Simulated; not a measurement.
# What HF and r²SCAN cost for AgBGeSiH

AgBGeSiH has 5 atoms, and is taken here as neutral and with spin multiplicity 2. A run at the r²SCAN-D4/def2-SVP level (100 basis functions) took 2.3 s, on 2 threads of an AMD EPYC 9R45 (Zen 5). Every run below took under a minute.

Neighbour distances include: Ag–Ge 3.05 Å, Ag–Si 2.39 Å, Ag–B 2.12 Å, Ge–Si 2.44 Å. Single points, run with an electronic-structure code. Settings: unrestricted. Hardware for each run: 2 threads of an AMD EPYC 9R45 (Zen 5).

| Method | Basis | Energy (hartree) | Wall time | Notes |
| --- | --- | --- | --- | --- |
| r²SCAN-D4 | def2-SVP (100 functions) | −2538.44909 | 2.3 s | no search from other starts; core potential |
| HF | STO-3G (60 functions) | −7508.76456 | 11 s |  |

No ratio is drawn from the two times, since the runs differ in settings. ⟨S²⟩ of the unrestricted determinant reaches 2.42, against 0.75 for a pure spin state.

The r²SCAN-D4/def2-SVP run was launched with `dft run input.yaml --threads 2 --pin off --max-ram 4350MiB --events-out events.jsonl --progress --plain --runs-dir runs`.

Times are wall-clock times, each measured once on a host shared with other jobs, which makes it rough. The program was a development build of December 2026, and later builds may differ in speed. Unless noted, its times include a search for a lower state from other starts. Results belong to these settings; their convergence is not shown here.
